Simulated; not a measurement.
How long does r²SCAN take for Li4Cd3Zn?

The system is a crystal of composition Li4Cd3Zn. A run at the r²SCAN level (8 atoms, 9×9×9 k mesh) needed 62 s, on 1 thread of an AMD EPYC 9R14 (Zen 4). Every run below took under ten minutes.

Starting cell: 8 atoms, space group R3m, edges of 8.005 Å, angles of 33.5°, 17.40 Å³ per atom. Relaxation of cell and atoms, computed with an electronic-structure code. Further output: fields on a grid. Settings: plane waves to 420 eV with PAW; a 12×12×12 k mesh; no spin polarisation. PBE took 6.4 min on 2 threads of an Arm Neoverse V1. Result: relaxed volume 17.96 Å³/atom, no gap.

Another cell: 8 atoms, space group R3m, edges of 8.805 Å, angles of 31°, 20.06 Å³ per atom. Single point with forces and stress, run with an electronic-structure code. Settings: plane waves to 500 eV with PAW; a 9×9×9 k mesh; no spin polarisation. r²SCAN took 62 s on 1 thread of an AMD EPYC 9R14 (Zen 4). Result: no gap, pressure −3.2 GPa, largest force 0.531 eV/Å.

The forces show that the atoms are well away from equilibrium.

The r²SCAN run was launched with:
    dft run input.yaml --threads 1 --pin off --max-ram 2560MiB --backend cpu --events-out ev --progress --plain --runs-dir out

Each time is the wall time of a single run on a host shared with other jobs, which makes it rough. The program was a development build of December 2026, and later builds may differ in speed. Results belong to these settings; their convergence is not shown here.
